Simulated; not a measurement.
# BGeNH: results and run times by method

BGeNH has 4 atoms, and is taken here as neutral and with spin multiplicity 4, which need not be its ground state. A run at the CCSDT(Q)/cc-pVDZ level (60 basis functions) finished in 91 s, on 1 thread of an Arm Neoverse V2. Every run below took under five minutes.

Neighbour distances: Ge–N 1.70 Å, B–Ge 1.93 Å, B–H 1.19 Å. Single points, computed with an electronic-structure code. Hardware for each run: 1 thread of an Arm Neoverse V2.

| Method | Basis | Energy (hartree) | Correlation energy (hartree) | Dipole (D) | Wall time | Notes |
| --- | --- | --- | --- | --- | --- | --- |
| PBE | cc-pVDZ (60 functions) | −2156.52638 | – | – | 8.5 s | unrestricted |
| revPBE | cc-pVDZ (60 functions) | −2156.77089 | – | – | 8.5 s | unrestricted |
| r²SCAN | cc-pVDZ (60 functions) | −2156.89201 | – | 1.61 | 28 s | unrestricted; also forces |
| HF | cc-pVDZ (60 functions) | −2154.86419 | – | – | 6.0 s | unrestricted |
| B3LYP | cc-pVDZ (60 functions) | −2156.98809 | – | – | 7.5 s | unrestricted |
| r²SCAN0 | cc-pVDZ (60 functions) | −2156.85978 | – | – | 22 s | unrestricted |
| ωB97M-V | cc-pVDZ (60 functions) | −2156.78626 | – | 1.73 | 32 s | unrestricted; also forces |
| B2PLYP | cc-pVDZ (60 functions) | −2156.43562 | – | – | 11 s | 16 frozen orbitals; unrestricted |
| RPA@PBE | cc-pVDZ (60 functions) | −2155.29861 | −0.49043 | – | 14 s | 16 frozen orbitals; unrestricted |
| MRCISD+Q(3,5) | STO-3G (29 functions) | −2130.35751 | – | – | 4.3 s | frozen core; restricted open-shell |
| CCSD(T) | cc-pVDZ (60 functions) | −2155.16148 | −0.29729 | – | 34 s | 16 frozen orbitals; unrestricted; also forces |
| CCSDT(Q) | cc-pVDZ (60 functions) | −2155.16643 | −0.30222 | – | 91 s | 16 frozen orbitals; unrestricted |

No ratio to PBE/cc-pVDZ is drawn for the higher levels, because of different settings or searches for a lower state. ⟨S²⟩ of the unrestricted determinant reaches 4.12, against 3.75 for a pure spin state. CCSDT(Q)/cc-pVDZ lies 4.95 millihartree below CCSD(T)/cc-pVDZ. The T1 diagnostic reaches 0.064, so coupled cluster is less dependable here than usual.

The CCSDT(Q)/cc-pVDZ run was launched with `dft run in.yaml --threads 1 --pin off --events-out ev --progress --plain --max-ram 2393MiB`.

Times are wall-clock times, each measured once on a shared host, where other jobs can slow it. The times of the program are those of a development build of December 2026. Unless noted, its times include a search for a lower state from other starts. Results belong to these settings; their convergence is not shown here.
